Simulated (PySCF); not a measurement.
# How long does TPSSh take for LuN6H18?

LuN6H18 has 25 atoms, and is taken here with a charge of +3 and with spin multiplicity 1. A run at the TPSSh level (207 basis functions) took 32 s in PySCF, on 4 threads of an Arm Neoverse V2, building on an earlier run. Every run below took under a minute.

Neighbour distances: Lu–N 2.48 Å, N–H 1.03 Å. Single points with forces, computed with PySCF 2.14.0. Settings: Lu lcecp-1-SVP with ECP60, N def2-SVP, H def2-SVP (207 functions); density fitting; 14 f electrons in the core, outside the multiplicity; started from an earlier run. Each run used 4 threads of an Arm Neoverse V2.

| Method | Energy (hartree) | HOMO–LUMO gap (eV) | Wall time |
| --- | --- | --- | --- |
| PBE | −377.91778 | 6.74 | 18 s |
| TPSS | −378.38055 | 7.12 | 33 s |
| HF | −375.84124 | 16.84 | 8.5 s |
| TPSSh | −378.34851 | 8.15 | 32 s |

No ratio to PBE is drawn for TPSS or TPSSh, because of a start from an earlier run.

The TPSSh run was launched with `OMP_NUM_THREADS=4 python run.py`.

Each time is the wall time of a single run on a shared host, where other jobs can slow it. The results hold for the settings shown, and need not be converged.
